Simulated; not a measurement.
# C7H11: results and run times by method

C7H11 (SMILES C[C+]1CC2CC2C1) has 18 atoms, and is taken here with a charge of +1 and with spin multiplicity 1. A run at the r²SCAN-D4/def2-SVP level (153 basis functions) took 1.9 s, on 4 threads of an Arm Neoverse V2. Every run below took under ten seconds.

Neighbour distances: C–C 1.45 to 1.51 Å, C–H 1.08 to 1.10 Å. Single points, run with an electronic-structure code. Each run used 4 threads of an Arm Neoverse V2.
- r²SCAN-D4 (def2-SVP, 153 functions; no search from other starts): 1.9 s; energy −272.67793 hartree
- HF (STO-3G, 46 functions): 0.16 s; energy −268.00897 hartree

No cost ratio is given, since the runs differ in settings.

The r²SCAN-D4/def2-SVP run was launched with `dft run input.yaml --threads 4 --pin off --max-ram 7830MiB --events-out events.jsonl --progress --plain --runs-dir runs`.

Each time is the wall time of a single run on a host shared with other jobs, which makes it rough. The program was a development build of December 2026, and later builds may differ in speed. Unless noted, its times include a search for a lower state from other starts. Results belong to these settings; their convergence is not shown here.
